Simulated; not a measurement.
# What r²SCAN and CCSD(T) cost for C6H6FNS

C6H6FNS (SMILES N#CC1=CCCC(F)S1) has 15 atoms, and is taken here as neutral and with spin multiplicity 1. A run at the CCSD(T)/def2-SVP level (160 basis functions) finished in 64 s, on 4 threads of an Arm Neoverse V1. Every run below took under five minutes.

Neighbour distances include: C–S 1.77 to 1.81 Å, C–F 1.37 Å, C–N 1.16 Å, C–C 1.35 to 1.52 Å. Single points, computed with an electronic-structure code. Each one ran with 4 threads of an Arm Neoverse V1.
- MP2 (def2-TZVPP, 374 functions; 13 frozen orbitals): 15 s; energy −783.81732 hartree, correlation energy −1.56877 hartree
- CCSD(T) (def2-SVP, 160 functions; 13 frozen orbitals): 64 s; energy −783.03199 hartree, correlation energy −1.36825 hartree

No ratio is drawn from the two times, since the runs differ in settings.

Another geometry was used too. Neighbour distances include: C–S 1.77 to 1.84 Å, C–F 1.36 Å, C–N 1.15 Å, C–C 1.34 to 1.52 Å. Single point, run with an electronic-structure code. Settings: def2-SVP (160 functions); no search from other starts. r²SCAN-D4 took 2.6 s on 4 threads of an Arm Neoverse V1. Result: energy −784.34654 hartree.

The CCSD(T)/def2-SVP run was launched with `dft run input.yaml --threads 4 --pin off --max-ram 7830MiB --events-out events.jsonl --progress --plain --runs-dir runs`.

Each time is the wall time of a single run on a host shared with other jobs, which makes it rough. The program was a development build of December 2026, and later builds may differ in speed. Unless noted, its times include a search for a lower state from other starts. Results belong to these settings; their convergence is not shown here.
